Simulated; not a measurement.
# Timings for Ge2O4: PBE, MP2 and more

Ge2O4 has 6 atoms, and is taken here with a charge of −1 and with spin multiplicity 2. A run at the MP2/def2-TZVPD level (268 basis functions) finished in 25 s, on 4 threads of an Arm Neoverse V1, building on an earlier run. Every run below took under a minute.

Neighbour distances: Ge–Ge 2.90 Å, Ge–O 1.71 to 2.09 Å, O–O 1.52 Å. Single points, computed with an electronic-structure code. Settings: def2-TZVPD (268 functions); unrestricted; no search from other starts; started from an earlier run. Hardware for each run: 4 threads of an Arm Neoverse V1.

| Method | Energy (hartree) | Correlation energy (hartree) | Wall time | Notes |
| --- | --- | --- | --- | --- |
| PBE-D4 | −4454.18549 | – | 8.5 s | also forces |
| r²SCAN-D4 | −4454.93169 | – | 17 s |  |
| HF | −4450.29530 | – | 36 s |  |
| HSE06-D4 | −4454.22937 | – | 21 s |  |
| PBE0-D4 | −4454.24025 | – | 24 s |  |
| MP2 | −4451.73318 | −1.43783 | 25 s | 22 frozen orbitals |

No ratio to PBE-D4 is drawn for the higher levels, since the runs differ in settings.

The MP2 run was launched with `dft run in.yaml --threads 4 --pin off --events-out ev --progress --plain --max-ram 4787MiB`.

Times are wall-clock times, each measured once on a host shared with other jobs, which makes it rough. The program was a development build of December 2026, and later builds may differ in speed. The results hold for the settings shown, and need not be converged.
